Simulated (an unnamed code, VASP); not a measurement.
# ZrTlF5: results and run times by method

The system is a periodic cell of composition ZrTlF5. A run at the r²SCAN level (28 atoms, 4×3×4 k mesh) took 8.6 min in VASP, on one NVIDIA H100 GPU and 4 MPI ranks on an AMD EPYC 7R13 (Zen 3).

Cell: 28 atoms, space group P2_1/c, edges of 7.534, 7.927 and 7.929 Å, angles of 90°, 116.8° and 90°, 15.10 Å³ per atom. Single point with forces, stress and field gradients, run with VASP 6.6.1. Settings: plane waves to 580 eV with PAW (F, Tl_d, Zr_sv); a 4×3×4 k mesh; no spin polarisation. r²SCAN took 8.6 min on one NVIDIA H100 GPU and 4 MPI ranks on an AMD EPYC 7R13 (Zen 3). Result: gap 5.14 eV, pressure −0.8 GPa, largest force 0.136 eV/Å.

The time of r²SCAN includes a first step with PBE, which took 4.1 min. A busy host probably lengthened the run of r²SCAN.

Starting cell: 28 atoms, space group P2_1/c, edges of 7.404, 7.945 and 7.941 Å, angles of 90°, 116.5° and 90°, 14.93 Å³ per atom. Relaxation of cell and atoms, computed with the unnamed code. Settings: plane waves to 420 eV with PAW; a 4×2×4 k mesh; no spin polarisation; PBE. Result: relaxed volume 15.82 Å³/atom, gap 4.87 eV.

Each step of the r²SCAN run was launched with `mpirun -np 4 vasp_std > vasp.out`.

Times are wall-clock times, each measured once on a host shared with other jobs, which makes it rough. Other jobs may have used the GPU too. Gaps are read on the k mesh, which can miss the band edges. The results hold for the settings shown, and need not be converged.
